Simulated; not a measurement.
# What PBE and CCSD(T) cost for Ru3O5

Ru3O5 has 8 atoms, and is taken here as neutral and with spin multiplicity 1. A run at the CCSD(T)/def2-SVP level (163 basis functions) needed 4.8 min, on 4 threads of an Intel Xeon Platinum 8488C (Sapphire Rapids), building on an earlier run. Every run below took under five minutes.

Neighbour distances: Ru–Ru 2.34 to 2.72 Å, Ru–O 1.63 to 1.95 Å, O–O 1.38 Å. Single points, run with an electronic-structure code. Settings: no search from other starts; core potential; started from an earlier run. Each run used 4 threads of an Intel Xeon Platinum 8488C (Sapphire Rapids).

| Method | Basis | Energy (hartree) | Correlation energy (hartree) | HOMO–LUMO gap (eV) | Dipole (D) | Wall time | Notes |
| --- | --- | --- | --- | --- | --- | --- | --- |
| PBE-D4 | def2-TZVP (275 functions) | −660.74705 | – | 0.40 | 4.20 | 6.0 s | also forces |
| r²SCAN-D4 | def2-TZVP (275 functions) | −660.92270 | – | 0.65 | – | 8.5 s |  |
| HSE06-D4 | def2-TZVP (275 functions) | −660.44591 | – | 1.57 | – | 8.5 s |  |
| PBE0-D4 | def2-TZVP (275 functions) | −660.46057 | – | 2.32 | – | 14 s |  |
| ωB97X-V | def2-TZVP (275 functions) | −660.57657 | – | 6.34 | – | 55 s |  |
| B2PLYP | def2-TZVP (275 functions) | −660.33227 | – | – | – | 17 s | 5 frozen orbitals |
| MP2 | def2-TZVP (275 functions) | −659.32068 | −2.89996 | – | – | 1.9 min | 5 frozen orbitals |
| CCSD(T) | def2-SVP (163 functions) | −658.23268 | −2.38302 | – | – | 4.8 min | 5 frozen orbitals |

No ratio to PBE-D4/def2-TZVP is drawn for the higher levels, since the runs differ in settings. The T1 diagnostic reaches 0.078, so coupled cluster is less dependable here than usual.

The CCSD(T)/def2-SVP run was launched with `dft run in.yaml --threads 4 --pin off --events-out ev --progress --plain --max-ram 4787MiB`.

Each time is the wall time of a single run on a host shared with other jobs, which makes it rough. The program was a development build of December 2026, and later builds may differ in speed. The results hold for the settings shown, and need not be converged.
